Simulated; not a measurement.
What PBE and CCSD(T) cost for C2H5BF2

C2H5BF2 (SMILES CC(F)BF) has 10 atoms, and is taken here as neutral and with spin multiplicity 1. A run at the CCSD(T)/def2-TZVPP level (225 basis functions) finished in 90 s, on 4 threads of an Arm Neoverse V2. Every run below took under five minutes.

Neighbour distances include: C–F 1.40 Å, B–F 1.32 Å, C–C 1.52 Å, B–C 1.57 Å. Single points, computed with an electronic-structure code. Each one ran with 4 threads of an Arm Neoverse V2.

Method     Basis                       Energy (hartree)  Correlation energy (hartree)  HOMO–LUMO gap (eV)  Dipole (D)  Wall time  Notes
PBE-D4     def2-TZVPP (225 functions)  −303.58851        –                             4.99                1.22        1.4 s      also forces
r²SCAN-D4  def2-TZVPP (225 functions)  −303.77983        –                             5.71                1.23        3.1 s      also forces
PBE0-D4    def2-TZVPP (225 functions)  −303.60802        –                             7.60                –           1.6 s
ωB97M-V    def2-TZVPP (225 functions)  −303.82400        –                             11.90               1.21        7.0 s      also forces
ωB97X-V    def2-TZVPP (225 functions)  −303.83501        –                             12.30               –           4.8 s
B2PLYP     def2-TZVPP (225 functions)  −303.72374        –                             –                   –           3.2 s      5 frozen orbitals
MP2        def2-QZVPP (435 functions)  −303.41405        −1.01370                      –                   –           14 s       5 frozen orbitals
CCSD(T)    def2-TZVPP (225 functions)  −303.38740        −1.00064                      –                   –           90 s       5 frozen orbitals

On like hardware and at like settings, r²SCAN-D4/def2-TZVPP took about 2.1 times as long as PBE-D4/def2-TZVPP, and ωB97M-V/def2-TZVPP about 4.8 times. No ratio to PBE-D4/def2-TZVPP is drawn for the other higher levels, since the runs differ in settings.

The CCSD(T)/def2-TZVPP run was launched with:
    dft run in.yaml --threads 4 --pin off --events-out ev --progress --plain --max-ram 10444MiB

Times are wall-clock times, each measured once on a shared host, where other jobs can slow it. The times of the program are those of a development build of December 2026. Unless noted, its times include a search for a lower state from other starts. Results belong to these settings; their convergence is not shown here.
